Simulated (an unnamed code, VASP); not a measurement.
Timings for Cd3ZnSeS3: PBEsol and HSE06

The system is an interface cell of composition Cd3ZnSeS3. A run at the HSE06 level (8 atoms, 4×3×2 k mesh) finished in 88 min in VASP, with 1 MPI rank on an Intel Xeon (Emerald Rapids).

Cell: 8 atoms, edges of 4.119, 5.824 and 8.078 Å, angles of 90°. Single points with forces and stress, run with VASP 6.6.1. Settings: plane waves to 400 eV with PAW (Cd, S, Se, Zn); no spin polarisation.

Method  k mesh  Gap (eV)  Largest force (eV/Å)  Wall time  Hardware                                 Notes
PBEsol  6×4×3   0.96      0.020                 1.9 min    1 MPI rank, AMD EPYC (Zen 5)             also fields on a grid
HSE06   4×3×2   2.13      0.044                 88 min     1 MPI rank, Intel Xeon (Emerald Rapids)

No cost ratio is given, since the runs differ in hardware and settings. The time of HSE06 includes a first step with PBE, which took 55 s.

Another structure of this composition: 8 atoms, edges of 4.119, 4.119 and 11.424 Å, angles of 90°. Single point with forces, populations and analysis of states, run with the unnamed code. Settings: plane waves to 420 eV with PAW; a 4×4×1 k mesh; no spin polarisation. HSE06 result: gap 2.10 eV, largest force 0.041 eV/Å.

Each step of the HSE06 (VASP) run was launched with:
    mpirun -np 1 vasp_std > vasp.out

Each time is the wall time of a single run on a host shared with other jobs, which makes it rough. Gaps lie between the cell's highest filled and lowest empty level on the k mesh. Results belong to these settings; their convergence is not shown here.
